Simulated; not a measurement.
Timings for C23: PBE, RPA@PBE and more

C23 has 23 atoms, and is taken here with a charge of +1 and with spin multiplicity 2. A run at the RPA@PBE/def2-SVP level (322 basis functions) needed 30 s, on one NVIDIA H100 GPU and 2 threads of an AMD EPYC 7R13 (Zen 3), building on an earlier run. Every run below took under a minute.

Neighbour distances: C–C 1.29 to 1.32 Å. Single points, computed with an electronic-structure code. Settings: unrestricted; no search from other starts; started from an earlier run. Each one ran with one NVIDIA H100 GPU and 2 threads of an AMD EPYC 7R13 (Zen 3).

Method     Basis                      Energy (hartree)  Correlation energy (hartree)  Wall time  Notes
PBE-D4     def2-SVP (322 functions)   −873.73021        –                             29 s
r²SCAN-D4  def2-TZVP (713 functions)  −875.19225        –                             39 s       density fitting
PBE0-D4    def2-SVP (322 functions)   −873.63720        –                             33 s
MP2        def2-SVP (322 functions)   −871.58873        −2.29116                      17 s       23 frozen orbitals
RPA@PBE    def2-SVP (322 functions)   −873.13850        −4.29046                      30 s       23 frozen orbitals

No ratio to PBE-D4/def2-SVP is drawn for the higher levels, because of different settings or a start from an earlier run. ⟨S²⟩ of the unrestricted determinant reaches 7.34, against 0.75 for a pure spin state.

The RPA@PBE/def2-SVP run was launched with:
    dft run in.yaml --threads 2 --pin off --events-out ev --progress --plain --max-ram 32768MiB --backend cuda --devices 0, --max-vram 18GiB

Times are wall-clock times, each measured once on a host shared with other jobs, which makes it rough. Other jobs may have used the GPU too. The times of the program are those of a development build of December 2026. The results hold for the settings shown, and need not be converged.
